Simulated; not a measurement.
# How long does PBE0 take for C6NO6W?

C6NO6W has 14 atoms, and is taken here as neutral and with spin multiplicity 2. A run at the PBE0-D4/def2-SVP level (214 basis functions) took 27 s, on 4 threads of an Arm Neoverse V2. Every run below took under a minute.

Neighbour distances: W–N 2.17 Å, W–C 2.00 to 2.06 Å, C–O 1.16 to 1.20 Å, C–N 1.19 Å. Single points, computed with an electronic-structure code. Settings: def2-SVP (214 functions); unrestricted; no search from other starts; core potential. Each one ran with 4 threads of an Arm Neoverse V2.

| Method | Energy (hartree) | Wall time | Notes |
| --- | --- | --- | --- |
| PBE-D4 | −800.70319 | 18 s | started from an earlier run |
| r²SCAN-D4 | −801.06388 | 44 s | started from an earlier run |
| PBE0-D4 | −800.57900 | 27 s |  |

No ratio to PBE-D4 is drawn for r²SCAN-D4 or PBE0-D4, because of different settings or a start from an earlier run.

The PBE0-D4 run was launched with `dft run in.yaml --threads 4 --pin off --events-out ev --progress --plain --max-ram 6963MiB`.

Times are wall-clock times, each measured once on a shared host, where other jobs can slow it. The program was a development build of December 2026, and later builds may differ in speed. Results belong to these settings; their convergence is not shown here.
